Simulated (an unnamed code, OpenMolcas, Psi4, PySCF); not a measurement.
# Timings for CH5AsSi: PBE, CCSD(T) and more

CH5AsSi (SMILES C1[SiH2][AsH]1) has 8 atoms, and is taken here as neutral and with spin multiplicity 1. A run at the CCSD(T)/def2-TZVPP level (191 basis functions) needed 52 s in the unnamed code, on 2 threads of an Arm Neoverse V2.

Neighbour distances include: Si–As 2.32 Å, C–As 2.05 Å, Si–C 1.84 Å, As–H 1.53 Å. Single points, computed with the unnamed code. Each run used 2 threads of an Arm Neoverse V2.

| Method | Basis | Energy (hartree) | Correlation energy (hartree) | HOMO–LUMO gap (eV) | Dipole (D) | Wall time | Notes |
| --- | --- | --- | --- | --- | --- | --- | --- |
| BLYP-D4 | def2-TZVPP (191 functions) | −2566.51286 | – | 4.73 | – | 1.9 s |  |
| revPBE-D4 | def2-TZVPP (191 functions) | −2566.25399 | – | 4.81 | – | 2.0 s |  |
| B97M-V | def2-TZVPP (191 functions) | −2565.99808 | – | 5.19 | – | 9.0 s |  |
| r²SCAN-D4 | def2-TZVPP (191 functions) | −2566.42441 | – | 5.24 | 1.00 | 4.7 s | also forces |
| HF | def2-TZVP (146 functions) | −2563.90529 | – | – | – | 3.9 s |  |
| CAM-B3LYP-D4 | def2-TZVPP (191 functions) | −2566.58608 | – | 8.71 | – | 3.1 s |  |
| HSE06-D4 | def2-TZVPP (191 functions) | −2566.03656 | – | 5.80 | – | 3.1 s |  |
| PBE0-D4 | def2-TZVPP (191 functions) | −2566.04447 | – | 6.56 | – | 2.9 s |  |
| B2PLYP | def2-TZVPP (191 functions) | −2565.94702 | – | – | – | 4.8 s | 15 frozen orbitals |
| MP2 | def2-QZVPP (366 functions) | −2564.83289 | −0.87057 | – | – | 17 s | 15 frozen orbitals |
| RPA@PBE | def2-TZVPP (191 functions) | −2564.80713 | −0.94775 | – | – | 3.9 s | 15 frozen orbitals |
| CCSD(T) | def2-TZVPP (191 functions) | −2564.53126 | −0.62461 | – | – | 52 s | 15 frozen orbitals |

At the same numerical settings on the same kind of machine, B2PLYP/def2-TZVPP took about 2.6 times as long as BLYP-D4/def2-TZVPP, RPA@PBE/def2-TZVPP about 2.1 times and CCSD(T)/def2-TZVPP about 28 times. No ratio to BLYP-D4/def2-TZVPP is drawn for r²SCAN-D4/def2-TZVPP or MP2/def2-QZVPP, since the runs differ in settings.

Neighbour distances include: Si–As 2.32 Å, C–As 2.05 Å, Si–C 1.84 Å, As–H 1.53 Å. Single points, run with Psi4 1.11. Settings: def2-SVP (89 functions).

| Method | Energy (hartree) | Correlation energy (hartree) | HOMO–LUMO gap (eV) | Dipole (D) | Hardware | Notes |
| --- | --- | --- | --- | --- | --- | --- |
| PBE | −2565.51129 | – | 4.97 | 0.87 | 1 thread, AMD EPYC 9R45 (Zen 5) | also forces |
| r²SCAN | −2566.00316 | – | 5.39 | 1.02 | 1 thread, AMD EPYC 9R45 (Zen 5) |  |
| HF | −2563.47863 | – | 12.18 | 1.30 | 1 thread, AMD EPYC 9R45 (Zen 5) | also forces |
| PBE0 | −2565.61505 | – | 6.78 | 0.99 | 1 thread, Intel Xeon 6975P-C (Granite Rapids) | also forces |
| DSD-PBEP86 | −2564.82617 | – | – | – | 1 thread, Intel Xeon Platinum 8259CL (Cascade Lake) | 15 frozen orbitals; density fitting for correlation |
| MP2 | −2563.95483 | −0.47620 | – | – | 1 thread, AMD EPYC 9R45 (Zen 5) | 15 frozen orbitals |
| MP3 | −2563.97826 | −0.49963 | – | – | 1 thread, Intel Xeon Platinum 8259CL (Cascade Lake) | 15 frozen orbitals |
| CCSD | −2563.98905 | −0.51042 | – | – | 1 thread, AMD EPYC 9R45 (Zen 5) | 15 frozen orbitals |

No ratio to PBE is drawn for the higher levels, since the runs differ in hardware or settings. MP2 gives 93 % of the correlation energy of CCSD.

The geometry is the same as just above. Single points, computed with PySCF 2.14.0. Settings: def2-SVP (89 functions). Hardware for each run: 1 thread of an Intel Xeon at 2.7 GHz.

| Method | Energy (hartree) | Correlation energy (hartree) | HOMO–LUMO gap (eV) | Dipole (D) | Notes |
| --- | --- | --- | --- | --- | --- |
| PBE | −2565.51129 | – | 4.97 | 0.87 |  |
| r²SCAN | −2566.00305 | – | 5.39 | 1.02 |  |
| HF | −2563.47863 | – | 12.18 | 1.30 | also forces |
| PBE0 | −2565.61505 | – | 6.78 | 0.99 |  |
| B2PLYP | −2565.49055 | – | – | – | 15 frozen orbitals |
| CCSD(T) | −2564.00615 | −0.52752 | – | – | 15 frozen orbitals |

The geometry is the same as just above. Single points, run with OpenMolcas 26.06. Settings: def2-SVP (89 functions). Each one ran with 1 thread of an Intel Xeon Platinum 8259CL (Cascade Lake).

| Method | Energy (hartree) | Correlation energy (hartree) | HOMO–LUMO gap (eV) | Dipole (D) | Notes |
| --- | --- | --- | --- | --- | --- |
| PBE | −2565.51129 | – | 4.97 | 0.87 | also forces |
| r²SCAN | −2566.00313 | – | 5.39 | 1.02 | also forces |
| HF | −2563.47863 | – | 12.18 | 1.30 | also forces |
| B3LYP | −2566.11960 | – | 6.38 | 0.89 | also forces |
| B2PLYP | −2565.49055 | – | – | – | 15 frozen orbitals |
| MP2 | −2563.95483 | −0.47620 | – | – | 15 frozen orbitals |
| CCSD(T) | −2564.00615 | −0.52752 | – | – | 15 frozen orbitals |

MP2 gives 90 % of the correlation energy of CCSD(T).

The CCSD(T)/def2-TZVPP run was launched with `dft run in.yaml --threads 2 --pin off --events-out ev --progress --plain --max-ram 4352MiB`.

Times are wall-clock times, each measured once on a host shared with other jobs, which makes it rough. The unnamed code was a development build of December 2026, and later builds may differ in speed. Unless noted, its times include a search for a lower state from other starts. Results belong to these settings; their convergence is not shown here.
